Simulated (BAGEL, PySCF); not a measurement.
# The cost of calculations on C2H2N2O

C2H2N2O (SMILES c1ncon1) has 7 atoms, and is taken here as neutral and with spin multiplicity 1. A run at the CCSD(T)/ANO-RCC-VDZP level (80 basis functions) needed 38 s in PySCF, on 1 thread of an Arm Neoverse V2. Every run below took under a minute.

Neighbour distances: N–O 1.36 Å, C–O 1.33 Å, C–N 1.29 to 1.36 Å, C–H 1.07 Å. Single points, run with BAGEL 1.2.2. Settings: def2-SVP (80 functions); density fitting with qzvpp-jkfit. Hardware for each run: 1 thread of an Arm Neoverse V1.

| Method | Energy (hartree) | HOMO–LUMO gap (eV) | Dipole (D) | Wall time |
| --- | --- | --- | --- | --- |
| HF | −260.39154 | 14.58 | 1.45 | 1.0 s |
| B3LYP | −261.88571 | 7.35 | 1.14 | 5.7 s |
| PBE0 | −261.60015 | 7.90 | 1.17 | 5.4 s |

No ratio to HF is drawn for B3LYP or PBE0, because of a very short run.

The geometry is the same as above. Single point, computed with PySCF 2.14.0. Settings: ANO-RCC-VDZP (80 functions); sfX2C. CCSD(T) (5 frozen orbitals) took 38 s on 1 thread of an Arm Neoverse V2. Result: energy −261.65835 hartree, correlation energy −0.83113 hartree.

The CCSD(T)/ANO-RCC-VDZP run was launched with `OMP_NUM_THREADS=1 python calc.py`.

Times are wall-clock times, each measured once on a host shared with other jobs, which makes it rough. Results belong to these settings; their convergence is not shown here.
